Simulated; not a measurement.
# C2H3BLi at 6 levels of theory: results, times and hardware

C2H3BLi has 7 atoms, and is taken here as neutral and with spin multiplicity 2. A run at the CCSD(T)/def2-TZVPP level (154 basis functions) took 44 s, on 2 threads of an Intel Xeon Platinum 8223CL. Every run below took under a minute.

Neighbour distances include: C–C 1.25 Å, B–C 1.49 Å, Li–C 1.99 to 2.08 Å, Li–B 2.48 Å. Single points, run with an electronic-structure code. Settings: def2-TZVPP (154 functions); unrestricted. Hardware for each run: 2 threads of an Intel Xeon Platinum 8223CL.

| Method | Energy (hartree) | Correlation energy (hartree) | Wall time | Notes |
| --- | --- | --- | --- | --- |
| PBE-D4 | −110.18361 | – | 2.1 s |  |
| r²SCAN-D4 | −110.28525 | – | 4.1 s |  |
| B3LYP-D4 | −110.37697 | – | 3.1 s |  |
| PBE0-D4 | −110.19921 | – | 3.0 s |  |
| ωB97M-V | −110.29060 | – | 8.0 s |  |
| CCSD(T) | −110.08599 | −0.50128 | 44 s | 3 frozen orbitals |

No ratio to PBE-D4 is drawn for the higher levels, because of different settings or searches for a lower state.

The CCSD(T) run was launched with `dft run in.yaml --threads 2 --pin off --events-out ev --progress --plain --max-ram 4352MiB`.

Each time is the wall time of a single run on a shared host, where other jobs can slow it. The program was a development build of December 2026, and later builds may differ in speed. Unless noted, its times include a search for a lower state from other starts. The results hold for the settings shown, and need not be converged.
